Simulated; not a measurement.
# How long does PBE-QIDH take for Hg3S3?

Hg3S3 has 6 atoms, and is taken here as neutral and with spin multiplicity 3, which need not be its ground state. A run at the PBE-QIDH/def2-TZVP level (240 basis functions) finished in 45 s, on 4 threads of an Arm Neoverse N1, building on an earlier run. Every run below took under a minute.

Neighbour distances: Hg–Hg 2.77 to 3.17 Å, Hg–S 2.40 to 2.90 Å, S–S 1.99 Å. Single points, run with an electronic-structure code. Settings: def2-TZVP (240 functions); unrestricted; no search from other starts; core potential. Each one ran with 4 threads of an Arm Neoverse N1.

| Method | Energy (hartree) | Wall time | Notes |
| --- | --- | --- | --- |
| PBE-D4 | −1654.76972 | 13 s | started from an earlier run |
| PBE0-D4 | −1654.72718 | 43 s |  |
| PBE-QIDH | −1653.89272 | 45 s | 15 frozen orbitals; started from an earlier run |

No ratio to PBE-D4 is drawn for PBE0-D4 or PBE-QIDH, because of different settings or a start from an earlier run.

The PBE-QIDH run was launched with `dft run in.yaml --threads 4 --pin off --events-out ev --progress --plain --max-ram 4787MiB`.

Times are wall-clock times, each measured once on a host shared with other jobs, which makes it rough. The program was a development build of December 2026, and later builds may differ in speed. The results hold for the settings shown, and need not be converged.
